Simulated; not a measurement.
# EuNi2As2: results and run times by method

The system is a crystal of composition EuNi2As2. A run at the r²SCAN level (5 atoms, 9×9×9 k mesh) took 2.9 min, on 2 threads of an Intel Xeon Platinum 8175M (Skylake). Every run below took under five minutes.

Cell: 5 atoms, space group I4/mmm, edges of 5.830 Å, angles of 139°, 139° and 59.4°, 16.92 Å³ per atom. Single points with forces and stress, computed with an electronic-structure code. Settings: a 9×9×9 k mesh; spin-polarised.
- PBE (plane waves to 420 eV with PAW): 39 s on 2 threads of an Arm Neoverse V2; no gap, pressure 1.9 GPa, largest force 0.310 eV/Å, net moment 6.82 μB
- PBEsol (plane waves to 420 eV with PAW): 47 s on 2 threads of an Arm Neoverse V2; no gap, pressure −3.7 GPa, largest force 0.118 eV/Å, net moment 6.81 μB
- r²SCAN (plane waves to 500 eV with PAW; also bands on a path, fields on a grid and band characters): 2.9 min on 2 threads of an Intel Xeon Platinum 8175M (Skylake); no gap, pressure −0.4 GPa, largest force 0.012 eV/Å, net moment 6.88 μB

No ratio to PBE is drawn for r²SCAN, since the runs differ in hardware and settings.

The r²SCAN run was launched with `dft run input.yaml --threads 2 --pin off --max-ram 5632MiB --backend cpu --events-out ev --progress --plain --runs-dir out`.

Times are wall-clock times, each measured once on a host shared with other jobs, which makes it rough. The program was a development build of December 2026, and later builds may differ in speed. With spin, its times can include a search for a lower state. Some runs may not have reached the lowest state. Results belong to these settings; their convergence is not shown here.
